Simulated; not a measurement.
The cost of calculations on Mo17AlS35

The system is a supercell of composition Mo17AlS35. A run at the HSE06 level (53 atoms, 1×1×1 shifted k mesh) finished in 24 s, on one NVIDIA H100 GPU and 2 threads of an AMD EPYC 7R13 (Zen 3). Every run below took under a minute.

Cell: 53 atoms, edges of 9.367, 9.367 and 12.083 Å, angles of 90°, 90° and 120°, 17.32 Å³ per atom. Single points with forces, run with an electronic-structure code. Settings: a 1×1×1 shifted k mesh; spin-polarised; total moment held. Each one ran with one NVIDIA H100 GPU and 2 threads of an AMD EPYC 7R13 (Zen 3).

Method  Basis                         Gap (eV)  Largest force (eV/Å)  Net moment (μB)  Wall time
LDA     PAW (an earlier set), 420 eV  0.14      0.436                 1.00             5.5 s
PBEsol  PAW (an earlier set), 420 eV  0.19      0.258                 1.00             4.8 s
r²SCAN  PAW (an earlier set), 500 eV  0.42      0.231                 1.00             15 s
HSE06   PAW (an earlier set), 420 eV  –         0.606                 –                24 s

No ratio to LDA is drawn for r²SCAN or HSE06, because of different settings or searches for a lower state. At one k point in this cell, the results of HSE06 may be off.

Each time is the wall time of a single run on a shared host, where other jobs can slow it. Other jobs may have used the GPU too. The times of the program are those of a development build of December 2026. With spin, its times can include a search for a lower state. Gaps lie between the cell's highest filled and lowest empty level on the k mesh. The 1×1×1 mesh is coarse, and a denser one would cost more. Some runs may not have reached the lowest state. The results hold for the settings shown, and need not be converged.
